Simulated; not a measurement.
# Cd4 at 11 levels of theory: results, times and hardware

Cd4 has 4 atoms, and is taken here as neutral and with spin multiplicity 1. A run at the CCSD(T)/def2-SVP level (124 basis functions) took 91 s, on 4 threads of an Arm Neoverse V1, building on an earlier run. Every run below took under five minutes.

Neighbour distances: Cd–Cd 3.50 Å. Single points, run with an electronic-structure code. Settings: no search from other starts. Hardware for each run: 4 threads of an Arm Neoverse V1.

| Method | Basis | Energy (hartree) | Correlation energy (hartree) | HOMO–LUMO gap (eV) | Wall time | Notes |
| --- | --- | --- | --- | --- | --- | --- |
| PBE | def2-TZVP (160 functions) | −671.17465 | – | 3.21 | 2.3 s | core potential; started from an earlier run; also forces |
| revPBE | def2-TZVP (160 functions) | −671.36498 | – | 3.19 | 1.7 s | core potential; started from an earlier run |
| r²SCAN | def2-TZVP (160 functions) | −671.36734 | – | 3.47 | 5.5 s | core potential; started from an earlier run |
| HF | STO-3G (108 functions) | −21646.19976 | – | 8.99 | 2.3 s |  |
| B3LYP | def2-TZVP (160 functions) | −671.39132 | – | 4.18 | 2.9 s | core potential; started from an earlier run |
| PBE0 | def2-TZVP (160 functions) | −671.11687 | – | 4.33 | 3.2 s | core potential; started from an earlier run |
| r²SCANh | def2-TZVP (160 functions) | −671.30460 | – | 3.91 | 6.5 s | core potential; started from an earlier run |
| B2PLYP | def2-TZVP (160 functions) | −670.56931 | – | – | 6.0 s | no frozen orbitals; core potential; started from an earlier run |
| MP2 | def2-TZVP (160 functions) | −669.54390 | −2.02412 | – | 2.9 s | no frozen orbitals; core potential; started from an earlier run |
| RPA@PBE | def2-TZVP (160 functions) | −670.05545 | −2.60189 | – | 6.5 s | no frozen orbitals; core potential; started from an earlier run |
| CCSD(T) | def2-SVP (124 functions) | −668.84074 | −1.47129 | – | 91 s | no frozen orbitals; core potential; started from an earlier run |

No ratio to PBE/def2-TZVP is drawn for the higher levels, since the runs differ in settings.

The CCSD(T)/def2-SVP run was launched with `dft run in.yaml --threads 4 --pin off --events-out ev --progress --plain --max-ram 3916MiB`.

Each time is the wall time of a single run on a host shared with other jobs, which makes it rough. The program was a development build of December 2026, and later builds may differ in speed. Results belong to these settings; their convergence is not shown here.
